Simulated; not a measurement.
# What r²SCAN and CCSD(T) cost for CLiOSe

CLiOSe (SMILES O=[C+][Li-][Se-]) has 4 atoms, and is taken here with a charge of −1 and with spin multiplicity 1. A run at the CCSD(T)/def2-TZVPPD level (156 basis functions) needed 15 s, on 2 threads of an Arm Neoverse V2. Every run below took under a minute.

Neighbour distances: Li–Se 2.21 Å, C–O 1.17 Å, Li–C 1.95 Å. Single points, computed with an electronic-structure code. Hardware for each run: 2 threads of an Arm Neoverse V2.
- PBE0 (def2-TZVPD, 151 functions; also forces): 2.5 s; energy −2522.08968 hartree, HOMO–LUMO gap 2.52 eV
- CCSD(T) (def2-TZVPPD, 156 functions; 11 frozen orbitals): 15 s; energy −2520.85850 hartree, correlation energy −0.74291 hartree

No ratio is drawn from the two times, since the runs differ in settings.

Another geometry was used too. Neighbour distances: Li–Se 2.23 Å, C–O 1.14 Å, Li–C 2.08 Å. Single point, computed with an electronic-structure code. Settings: def2-SVPD (96 functions); no search from other starts. r²SCAN-D4 took 1.3 s on 2 threads of an Arm Neoverse V2. Result: energy −2522.02758 hartree.

The CCSD(T)/def2-TZVPPD run was launched with `dft run input.yaml --threads 2 --pin off --max-ram 4350MiB --events-out events.jsonl --progress --plain --runs-dir runs`.

Times are wall-clock times, each measured once on a host shared with other jobs, which makes it rough. The program was a development build of December 2026, and later builds may differ in speed. Unless noted, its times include a search for a lower state from other starts. The results hold for the settings shown, and need not be converged.
